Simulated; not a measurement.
# What r²SCAN and CCSD(T) cost for C3H7BO

C3H7BO (SMILES BC1OC1C) has 12 atoms, and is taken here as neutral and with spin multiplicity 1. A run at the CCSD(T)/def2-SVP level (105 basis functions) needed 8.4 s, on 2 threads of an Intel Xeon 6975P-C (Granite Rapids). Every run below took under ten seconds.

Neighbour distances include: C–O 1.40 to 1.45 Å, C–C 1.50 to 1.51 Å, B–C 1.54 Å, C–H 1.10 Å. Single points, run with an electronic-structure code. Each run used 2 threads of an Intel Xeon 6975P-C (Granite Rapids).
- MP2 (def2-TZVPP, 253 functions; 5 frozen orbitals): 5.4 s; energy −218.08536 hartree, correlation energy −0.84240 hartree
- CCSD(T) (def2-SVP, 105 functions; 5 frozen orbitals): 8.4 s; energy −217.75017 hartree, correlation energy −0.75623 hartree

No cost ratio is given, since the runs differ in settings.

Another geometry was used too. Neighbour distances include: C–O 1.38 to 1.43 Å, C–C 1.49 to 1.51 Å, B–C 1.55 Å, C–H 1.09 Å. Single point, computed with an electronic-structure code. Settings: def2-SVP (105 functions); no search from other starts. r²SCAN-D4 took 1.2 s on 2 threads of an Intel Xeon 6975P-C (Granite Rapids). Result: energy −218.23698 hartree, HOMO–LUMO gap 4.09 eV.

The CCSD(T)/def2-SVP run was launched with `dft run input.yaml --threads 2 --pin off --max-ram 5220MiB --events-out events.jsonl --progress --plain --runs-dir runs`.

Each time is the wall time of a single run on a host shared with other jobs, which makes it rough. The times of the program are those of a development build of December 2026. Unless noted, its times include a search for a lower state from other starts. The results hold for the settings shown, and need not be converged.
